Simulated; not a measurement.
WH4OF4: results and run times by method

WH4OF4 has 10 atoms, and is taken here as neutral and with spin multiplicity 1. A geometry optimisation at the B3LYP-D4/def2-SVP level (122 basis functions) needed 69 s, on 4 threads of an Arm Neoverse V1. Every run below took under five minutes.

Neighbour distances at the start: W–F 1.86 to 1.87 Å, W–H 1.68 to 1.71 Å, O–H 0.97 to 0.99 Å. No bond of normal length joins WH2F4 and H2O, which come within 1.87 Å. Geometry optimisation, run with an electronic-structure code. Settings: def2-SVP (122 functions); core potential. B3LYP-D4 took 69 s on 4 threads of an Arm Neoverse V1. Result: energy −543.91208 hartree, dipole 4.50 D.

Neighbour distances at the start: W–F 1.85 to 1.89 Å, W–H 1.70 to 1.72 Å, O–H 0.97 to 0.99 Å. No bond of normal length joins WH2F4 and H2O, which come within 1.87 Å. Geometry optimisation, run with an electronic-structure code. Settings: def2-SVP (122 functions); core potential. r²SCAN-D4 took 42 s on 4 threads of an Arm Neoverse V1. Result: energy −543.72021 hartree, dipole 5.78 D.

The B3LYP-D4 run was launched with:
    dft run input.yaml --threads 4 --pin off --max-ram 5120MiB --backend cpu --events-out ev --progress --plain --runs-dir out

Times are wall-clock times, each measured once on a shared host, where other jobs can slow it. The program was a development build of December 2026, and later builds may differ in speed. Unless noted, its times include a search for a lower state from other starts. The results hold for the settings shown, and need not be converged.
